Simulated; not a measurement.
# La9S9 at 2 levels of theory: results, times and hardware

The system is a slab of composition La9S9. A run at the r²SCAN level (18 atoms, 12×12×1 k mesh) finished in 56 s, on 4 threads of an Intel Xeon 6975P-C (Granite Rapids).

Cell: 18 atoms, edges of 4.146, 4.146 and 39.452 Å, angles of 90°. Single points, computed with an electronic-structure code. Settings: a 12×12×1 k mesh; no spin polarisation. Each run used 4 threads of an Intel Xeon 6975P-C (Granite Rapids).
- LDA (plane waves to 420 eV with PAW): 26 s; no gap
- r²SCAN (plane waves to 500 eV with PAW): 56 s; no gap

No ratio is drawn from the two times, since the runs differ in settings.

The r²SCAN run was launched with `dft run input.yaml --threads 4 --pin off --max-ram 11264MiB --backend cpu --events-out ev --progress --plain --runs-dir out`.

Each time is the wall time of a single run on a host shared with other jobs, which makes it rough. The program was a development build of December 2026, and later builds may differ in speed. The results hold for the settings shown, and need not be converged.
